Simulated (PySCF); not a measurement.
# How long does PBE0 take for C7H8N2?

C7H8N2 (SMILES N#CCC=CCCC#N) has 17 atoms, and is taken here as neutral and with spin multiplicity 1. An NMR calculation at the PBE0/pcSseg-1 level (193 basis functions) needed 43 s in PySCF, on 1 thread of an Arm Neoverse N1. Every run below took under a minute.

Neighbour distances: C–N 1.14 Å, C–C 1.32 to 1.54 Å, C–H 1.08 to 1.09 Å. NMR calculations, run with PySCF 2.14.0 (with in-house routines). Settings: density fitting.
- OPBE (STO-3G, 53 functions): 8.6 s on 1 thread of an Intel Xeon Platinum 8488C (Sapphire Rapids); mean C shielding 168.3 ppm, mean H shielding 29.57 ppm, HOMO–LUMO gap 6.52 eV
- PBE (6-31G*, 142 functions; also field gradients): 23 s on 1 thread of an Intel Xeon Platinum 8488C (Sapphire Rapids); mean C shielding 119.8 ppm, mean H shielding 28.82 ppm, HOMO–LUMO gap 5.48 eV
- PBE0 (pcSseg-1, 193 functions): 43 s on 1 thread of an Arm Neoverse N1; mean C shielding 104.0 ppm, mean H shielding 28.20 ppm, HOMO–LUMO gap 7.59 eV

No ratio to PBE/6-31G* is drawn for PBE0/pcSseg-1, since the runs differ in hardware and settings.

Times are wall-clock times, each measured once on a host shared with other jobs, which makes it rough. Results belong to these settings; their convergence is not shown here.
